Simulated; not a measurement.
# What r²SCAN and CCSD(T) cost for GeSiPH6

GeSiPH6 (SMILES [SiH3][PH2+][GeH]) has 9 atoms, and is taken here with a charge of +1 and with spin multiplicity 1. A run at the CCSD(T)/def2-TZVP level (158 basis functions) finished in 33 s, on 2 threads of an Arm Neoverse V1.

Neighbour distances include: Ge–P 2.49 Å, Si–P 2.32 Å, Ge–H 1.61 Å, P–H 1.43 Å. Single points, computed with an electronic-structure code. Hardware for each run: 2 threads of an Arm Neoverse V1.
- PBE0 (def2-TZVPD, 194 functions; also forces): 7.5 s; energy −2710.66807 hartree, HOMO–LUMO gap 4.19 eV
- CCSD(T) (def2-TZVP, 158 functions; 19 frozen orbitals): 33 s; energy −2708.85267 hartree, correlation energy −0.55792 hartree

No cost ratio is given, since the runs differ in settings.

Another geometry was used too. Neighbour distances include: Ge–P 2.42 Å, Si–P 2.35 Å, Ge–H 1.62 Å, P–H 1.39 Å. Single point, computed with an electronic-structure code. Settings: def2-SVP (98 functions); no search from other starts. r²SCAN-D4 took 1.7 s on 2 threads of an Arm Neoverse V1. Result: energy −2710.63586 hartree.

The CCSD(T)/def2-TZVP run was launched with `dft run input.yaml --threads 2 --pin off --max-ram 4350MiB --events-out events.jsonl --progress --plain --runs-dir runs`.

Each time is the wall time of a single run on a shared host, where other jobs can slow it. The times of the program are those of a development build of December 2026. Unless noted, its times include a search for a lower state from other starts. The results hold for the settings shown, and need not be converged.
